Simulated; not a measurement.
# How long does CCSD(T) take for Si2H2I?

Si2H2I (SMILES [SiH-]=[SiH]I) has 5 atoms, and is taken here with a charge of −1 and with spin multiplicity 3, which need not be its ground state. A run at the CCSD(T)/def2-SVPD level (99 basis functions) finished in 92 s, on 1 thread of an Intel Xeon at 2.5 GHz (Skylake/Cascade Lake).

Neighbour distances: Si–I 2.76 Å, Si–Si 2.36 Å, Si–H 1.53 to 1.55 Å. Single points, computed with an electronic-structure code. Settings: unrestricted; core potential. Hardware for each run: 1 thread of an Intel Xeon at 2.5 GHz (Skylake/Cascade Lake).

| Method | Basis | Energy (hartree) | Correlation energy (hartree) | Wall time | Notes |
| --- | --- | --- | --- | --- | --- |
| MP2 | def2-TZVPPD (189 functions) | −876.42515 | −0.71221 | 42 s | 14 frozen orbitals |
| CCSD(T) | def2-SVPD (99 functions) | −875.87157 | −0.36398 | 92 s | 14 frozen orbitals |

No ratio is drawn from the two times, since the runs differ in settings.

The CCSD(T)/def2-SVPD run was launched with `dft run input.yaml --threads 1 --pin off --max-ram 2610MiB --events-out events.jsonl --progress --plain --runs-dir runs`.

Times are wall-clock times, each measured once on a shared host, where other jobs can slow it. The program was a development build of December 2026, and later builds may differ in speed. Unless noted, its times include a search for a lower state from other starts. The results hold for the settings shown, and need not be converged.
